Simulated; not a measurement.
# How long does CCSD(T) take for C2H10GeSi?

C2H10GeSi (SMILES C[CH2][GeH2][SiH3]) has 14 atoms, and is taken here as neutral and with spin multiplicity 1. A run at the CCSD(T)/def2-TZVPP level (292 basis functions) took 4.2 s, on one NVIDIA H100 GPU and 2 threads of an AMD EPYC 7R13 (Zen 3).

Neighbour distances include: Ge–Si 2.38 Å, Ge–C 1.97 Å, C–C 1.52 Å, Ge–H 1.54 Å. Single points, run with an electronic-structure code. Each run used one NVIDIA H100 GPU and 2 threads of an AMD EPYC 7R13 (Zen 3).

| Method | Basis | Energy (hartree) | Correlation energy (hartree) | HOMO–LUMO gap (eV) | Dipole (D) | Wall time | Notes |
| --- | --- | --- | --- | --- | --- | --- | --- |
| PBE-D4 | def2-TZVPP (292 functions) | −2448.17389 | – | 6.23 | 0.96 | 2.1 s | also forces |
| r²SCAN-D4 | def2-TZVPP (292 functions) | −2448.67206 | – | 6.78 | 0.94 | 2.6 s | also forces |
| PBE0-D4 | def2-TZVPP (292 functions) | −2448.27986 | – | 8.13 | – | 1.8 s |  |
| ωB97M-V | def2-TZVPP (292 functions) | −2448.55079 | – | 11.80 | 0.87 | 4.6 s | also forces |
| ωB97X-V | def2-TZVPP (292 functions) | −2448.50383 | – | 12.30 | – | 3.0 s |  |
| B2PLYP | def2-TZVPP (292 functions) | −2448.18294 | – | – | – | 2.8 s | 16 frozen orbitals |
| MP2 | def2-QZVPP (573 functions) | −2446.99781 | −1.04925 | – | – | 10 s | 16 frozen orbitals |
| CCSD(T) | def2-TZVPP (292 functions) | −2446.73534 | −0.84141 | – | – | 4.2 s | 16 frozen orbitals |

No ratio to PBE-D4/def2-TZVPP is drawn for the higher levels, because of different settings or a GPU on a shared host. A busy host probably lengthened the run of MP2/def2-QZVPP.

The CCSD(T)/def2-TZVPP run was launched with `dft run in.yaml --threads 2 --pin off --events-out ev --progress --plain --max-ram 22528MiB --backend cuda --devices 0, --max-vram 18GiB`.

Times are wall-clock times, each measured once on a host shared with other jobs, which makes it rough. Other jobs may have used the GPU too. The times of the program are those of a development build of December 2026. Unless noted, its times include a search for a lower state from other starts. The results hold for the settings shown, and need not be converged.
